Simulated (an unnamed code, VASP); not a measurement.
# What r²SCAN cost for BN

The system is a periodic cell of composition BN. A run at the r²SCAN level (64 atoms, 1×1×2 shifted k mesh) took 2.9 s in the unnamed code, on one NVIDIA H100 GPU and 4 threads of an AMD EPYC 7R13 (Zen 3).

Cell: 64 atoms, space group P6_3/mmc, edges of 9.953, 9.953 and 6.495 Å, angles of 90°, 90° and 120°, 8.71 Å³ per atom. Single point with forces, computed with the unnamed code. Settings: plane waves to 500 eV with PAW (an earlier set); a 1×1×2 shifted k mesh; no spin polarisation. r²SCAN took 2.9 s on one NVIDIA H100 GPU and 4 threads of an AMD EPYC 7R13 (Zen 3). Result: gap 4.99 eV, largest force 0.027 eV/Å.

Another cell: 64 atoms, space group P6_3/mmc, edges of 9.739, 9.739 and 10.049 Å, angles of 104.9°, 104.9° and 117.9°, 11.40 Å³ per atom. Single point with forces and stress, computed with VASP 6.6.1. Settings: plane waves to 520 eV with PAW (B, N); a 1×1×1 k mesh; no spin polarisation; PBE. Result: gap 5.18 eV, pressure −0.1 GPa.

A busy host probably lengthened the run of PBE.

Times are wall-clock times, each measured once on a shared host, where other jobs can slow it. Other jobs may have used the GPU too. The unnamed code was a development build of December 2026, and later builds may differ in speed. Gaps are read on the k mesh, which can miss the band edges. The 1×1×1 and 1×1×2 meshes are coarse, and a denser one would cost more. Results belong to these settings; their convergence is not shown here.
